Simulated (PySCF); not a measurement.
# How long does PBE0 take for C6H14Ge?

C6H14Ge (SMILES [CH3][GeH2][CH]1CCCC1) has 21 atoms, and is taken here as neutral and with spin multiplicity 1. An NMR calculation at the PBE0/pcSseg-1 level (213 basis functions) finished in 43 s in PySCF, on 1 thread of an Arm Neoverse V2. Every run below took under a minute.

Neighbour distances: Ge–C 1.96 Å, C–C 1.53 to 1.55 Å, Ge–H 1.55 Å, C–H 1.10 to 1.11 Å. NMR calculations, run with PySCF 2.14.0 (with in-house routines). Settings: pcSseg-1 (213 functions); density fitting. Hardware for each run: 1 thread of an Arm Neoverse V2.
- B97-2: 39 s; mean C shielding 159.7 ppm, mean H shielding 29.86 ppm, HOMO–LUMO gap 8.83 eV
- PBE0 (continuum solvent, chloroform): 43 s; mean C shielding 161.1 ppm, mean H shielding 29.74 ppm, HOMO–LUMO gap 9.08 eV

No ratio is drawn from the two times, since the runs differ in settings.

Times are wall-clock times, each measured once on a host shared with other jobs, which makes it rough. The results hold for the settings shown, and need not be converged.
